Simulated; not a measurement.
# SnN2H6 at 3 levels of theory: results, times and hardware

SnN2H6 (SMILES N[NH][SnH3]) has 9 atoms, and is taken here as neutral and with spin multiplicity 1. A run at the CCSD(T)/def2-TZVP level (148 basis functions) finished in 35 s, on 2 threads of an Arm Neoverse V2.

Neighbour distances: Sn–N 2.04 Å, N–N 1.46 Å, Sn–H 1.66 to 1.68 Å, N–H 1.02 Å. Single points, run with an electronic-structure code. Each run used 2 threads of an Arm Neoverse V2.

| Method | Basis | Energy (hartree) | HOMO–LUMO gap (eV) | Wall time | Notes |
| --- | --- | --- | --- | --- | --- |
| r²SCAN-D4 | def2-SVP (84 functions) | −327.24793 | 3.90 | 1.4 s | no search from other starts; core potential |
| HF | STO-3G (43 functions) | −6074.23707 | – | 0.30 s |  |

No ratio is drawn from the two times, since the runs differ in settings.

Another geometry was used too. Neighbour distances: Sn–N 2.04 Å, N–N 1.40 Å, Sn–H 1.71 to 1.72 Å, N–H 1.02 Å. Single point, computed with an electronic-structure code. Settings: def2-TZVP (148 functions); core potential. CCSD(T) (6 frozen orbitals) took 35 s on 2 threads of an Arm Neoverse V2. Result: energy −326.51358 hartree, correlation energy −0.79787 hartree.

The CCSD(T)/def2-TZVP run was launched with `dft run input.yaml --threads 2 --pin off --max-ram 5220MiB --events-out events.jsonl --progress --plain --runs-dir runs`.

Times are wall-clock times, each measured once on a host shared with other jobs, which makes it rough. The program was a development build of December 2026, and later builds may differ in speed. Unless noted, its times include a search for a lower state from other starts. Results belong to these settings; their convergence is not shown here.
